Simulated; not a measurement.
# The cost of calculations on C5H11ClO

C5H11ClO (SMILES CC(C)(CO)CCl) has 18 atoms, and is taken here as neutral and with spin multiplicity 1. A run at the CCSD(T)/def2-SVP level (157 basis functions) needed 49 s, on 4 threads of an Arm Neoverse V1.

Neighbour distances include: C–Cl 1.81 Å, C–O 1.41 Å, C–C 1.53 to 1.55 Å, O–H 0.97 Å. Single points, computed with an electronic-structure code. Each one ran with 4 threads of an Arm Neoverse V1.
- MP2 (def2-TZVPP, 382 functions; 11 frozen orbitals): 14 s; energy −731.53357 hartree, correlation energy −1.31322 hartree
- CCSD(T) (def2-SVP, 157 functions; 11 frozen orbitals): 49 s; energy −730.91441 hartree, correlation energy −1.15657 hartree

No ratio is drawn from the two times, since the runs differ in settings.

Another geometry was used too. Neighbour distances include: C–Cl 1.78 Å, C–O 1.40 Å, C–C 1.53 to 1.55 Å, O–H 0.96 Å. Single point, computed with an electronic-structure code. Settings: def2-SVP (157 functions); no search from other starts. r²SCAN-D4 took 2.7 s on 4 threads of an Arm Neoverse V1. Result: energy −732.04451 hartree.

The CCSD(T)/def2-SVP run was launched with `dft run input.yaml --threads 4 --pin off --max-ram 7830MiB --events-out events.jsonl --progress --plain --runs-dir runs`.

Each time is the wall time of a single run on a shared host, where other jobs can slow it. The program was a development build of December 2026, and later builds may differ in speed. Unless noted, its times include a search for a lower state from other starts. Results belong to these settings; their convergence is not shown here.
